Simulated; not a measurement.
# The cost of calculations on Li4I4

Li4I4 has 8 atoms, and is taken here as neutral and with spin multiplicity 1. A run at the RPA@PBE/def2-TZVP level (256 basis functions) needed 20 s, on 4 threads of an Arm Neoverse V1, building on an earlier run. Every run below took under a minute.

Neighbour distances: Li–I 2.74 Å. Single points, run with an electronic-structure code. Each one ran with 4 threads of an Arm Neoverse V1.

| Method | Basis | Energy (hartree) | Correlation energy (hartree) | HOMO–LUMO gap (eV) | Wall time | Notes |
| --- | --- | --- | --- | --- | --- | --- |
| PBE-D4 | def2-TZVP (256 functions) | −1221.25496 | – | – | 5.5 s | core potential; also forces |
| r²SCAN-D4 | def2-TZVP (256 functions) | −1221.85234 | – | 5.63 | 10 s | no search from other starts; core potential; started from an earlier run |
| HF | STO-3G (128 functions) | −27432.87294 | – | 11.12 | 3.0 s | no search from other starts |
| B3LYP-D4 | def2-TZVP (256 functions) | −1221.82478 | – | 6.02 | 11 s | no search from other starts; core potential; started from an earlier run |
| LC-ωPBE | def2-TZVP (256 functions) | −1221.49609 | – | 10.48 | 6.5 s | no search from other starts; core potential; started from an earlier run |
| PBE0-D4 | def2-TZVP (256 functions) | −1221.38848 | – | 6.48 | 10 s | no search from other starts; core potential; started from an earlier run |
| MP2 | def2-TZVP (256 functions) | −1219.10622 | −2.15735 | – | 12 s | 16 frozen orbitals; no search from other starts; core potential; started from an earlier run |
| RPA@PBE | def2-TZVP (256 functions) | −1219.67822 | −2.77666 | – | 20 s | 16 frozen orbitals; no search from other starts; core potential; started from an earlier run |

No ratio to PBE-D4/def2-TZVP is drawn for the higher levels, since the runs differ in settings.

The RPA@PBE/def2-TZVP run was launched with `dft run in.yaml --threads 4 --pin off --events-out ev --progress --plain --max-ram 4787MiB`.

Each time is the wall time of a single run on a shared host, where other jobs can slow it. The program was a development build of December 2026, and later builds may differ in speed. Unless noted, its times include a search for a lower state from other starts. Results belong to these settings; their convergence is not shown here.
